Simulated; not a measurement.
# How long does r²SCAN take for AlSiH2OBrF?

AlSiH2OBrF has 7 atoms, and is taken here with a charge of +1 and with spin multiplicity 1. A run at the r²SCAN-D4/def2-SVP level (106 basis functions) needed 1.3 s, on 2 threads of an Intel Xeon Platinum 8375C (Ice Lake). Every run below took under ten seconds.

Neighbour distances include: Al–Br 2.55 Å, Al–F 1.64 Å, Si–O 1.53 Å, Al–O 1.80 Å. Single points, computed with an electronic-structure code. Each run used 2 threads of an Intel Xeon Platinum 8375C (Ice Lake).
- r²SCAN-D4 (def2-SVP, 106 functions; no search from other starts): 1.3 s; energy −3281.46832 hartree, HOMO–LUMO gap 3.90 eV
- HF (STO-3G, 48 functions): 0.26 s; energy −3242.31881 hartree

No cost ratio is given, since the runs differ in settings.

The r²SCAN-D4/def2-SVP run was launched with `dft run input.yaml --threads 2 --pin off --max-ram 4350MiB --events-out events.jsonl --progress --plain --runs-dir runs`.

Times are wall-clock times, each measured once on a host shared with other jobs, which makes it rough. The program was a development build of December 2026, and later builds may differ in speed. Unless noted, its times include a search for a lower state from other starts. The results hold for the settings shown, and need not be converged.
